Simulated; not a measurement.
# How long does r²SCAN take for HfVO3?

The system is a crystal of composition HfVO3. A run at the r²SCAN level (10 atoms, 12×12×4 k mesh) took 2.1 min, on 1 thread of an AMD EPYC 9R45 (Zen 5). Every run below took under five minutes.

Cell: 10 atoms, space group P6_3/mmc, edges of 3.301, 3.301 and 12.711 Å, angles of 90°, 90° and 120°, 11.99 Å³ per atom. Single points with forces, stress and populations, computed with an electronic-structure code. Settings: a 12×12×4 k mesh; spin-polarised. Each run used 1 thread of an AMD EPYC 9R45 (Zen 5).

| Method | Basis | Gap (eV) | Pressure (GPa) | Largest force (eV/Å) | Net moment (μB) | Wall time | Notes |
| --- | --- | --- | --- | --- | --- | --- | --- |
| PBE | PAW, 420 eV | none | 0.0 | 0.001 | 4.26 | 3.3 min | also bands on a path, DOS, Bader charges and fields on a grid |
| r²SCAN | PAW, 500 eV | none | −1.2 | 0.539 | 5.62 | 2.1 min |  |

No ratio is drawn from the two times, since the runs differ in settings.

The r²SCAN run was launched with `dft run input.yaml --threads 1 --pin off --max-ram 2560MiB --backend cpu --events-out ev --progress --plain --runs-dir out`.

Times are wall-clock times, each measured once on a host shared with other jobs, which makes it rough. The program was a development build of December 2026, and later builds may differ in speed. With spin, its times can include a search for a lower state. Some runs may not have reached the lowest state. The results hold for the settings shown, and need not be converged.
